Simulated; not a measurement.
# Timings for SnGeH4O: r²SCAN, CCSD(T) and more

SnGeH4O (SMILES [GeH3][O][SnH]) has 7 atoms, and is taken here as neutral and with spin multiplicity 1. A run at the CCSD(T)/def2-TZVP level (153 basis functions) needed 42 s, on 2 threads of an Intel Xeon Platinum 8259CL (Cascade Lake).

Neighbour distances: Sn–O 2.03 Å, Ge–O 1.81 Å, Sn–H 1.84 Å, Ge–H 1.56 Å. Single points, computed with an electronic-structure code. Settings: core potential. Hardware for each run: 2 threads of an Intel Xeon Platinum 8259CL (Cascade Lake).

| Method | Basis | Energy (hartree) | Correlation energy (hartree) | HOMO–LUMO gap (eV) | Dipole (D) | Wall time | Notes |
| --- | --- | --- | --- | --- | --- | --- | --- |
| PBE0 | def2-TZVPD (186 functions) | −2368.63690 | – | 4.22 | 1.29 | 6.6 s | also forces |
| CCSD(T) | def2-TZVP (153 functions) | −2366.79633 | −0.83808 | – | – | 42 s | 14 frozen orbitals |

No ratio is drawn from the two times, since the runs differ in settings.

Another geometry was used too. Neighbour distances: Sn–O 2.00 Å, Ge–O 1.74 Å, Sn–H 1.91 Å, Ge–H 1.50 Å. Single point, run with an electronic-structure code. Settings: def2-SVP (92 functions); no search from other starts; core potential. r²SCAN-D4 took 1.6 s on 2 threads of an Intel Xeon Platinum 8259CL (Cascade Lake). Result: energy −2368.64079 hartree, HOMO–LUMO gap 2.53 eV.

The CCSD(T)/def2-TZVP run was launched with `dft run input.yaml --threads 2 --pin off --max-ram 4350MiB --events-out events.jsonl --progress --plain --runs-dir runs`.

Each time is the wall time of a single run on a host shared with other jobs, which makes it rough. The times of the program are those of a development build of December 2026. Unless noted, its times include a search for a lower state from other starts. The results hold for the settings shown, and need not be converged.
